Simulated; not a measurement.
# BPNH2F: results and run times by method

BPNH2F (SMILES FB1NP1) has 6 atoms, and is taken here as neutral and with spin multiplicity 1. A run at the CCSD(T)/def2-TZVPP level (163 basis functions) took 95 s, on 1 thread of an AMD EPYC (Zen 3). Every run below took under five minutes.

Neighbour distances include: P–N 1.79 Å, B–P 1.89 Å, B–F 1.31 Å, B–N 1.36 Å. Single points, computed with an electronic-structure code. Each one ran with 1 thread of an AMD EPYC (Zen 3).
- r²SCAN-D4 (def2-SVP, 70 functions; no search from other starts): 3.3 s; energy −521.68712 hartree, HOMO–LUMO gap 5.10 eV
- HF (STO-3G, 26 functions): 0.43 s; energy −514.26047 hartree

No cost ratio is given, since the runs differ in settings.

Another geometry was used too. Neighbour distances include: P–N 1.83 Å, B–P 1.92 Å, B–F 1.32 Å, B–N 1.35 Å. Single point, run with an electronic-structure code. Settings: def2-TZVPP (163 functions). CCSD(T) (8 frozen orbitals) took 95 s on 1 thread of an AMD EPYC (Zen 3). Result: energy −521.35304 hartree, correlation energy −0.74554 hartree.

The CCSD(T)/def2-TZVPP run was launched with `dft run input.yaml --threads 1 --pin off --max-ram 2610MiB --events-out events.jsonl --progress --plain --runs-dir runs`.

Times are wall-clock times, each measured once on a shared host, where other jobs can slow it. The times of the program are those of a development build of December 2026. Unless noted, its times include a search for a lower state from other starts. Results belong to these settings; their convergence is not shown here.
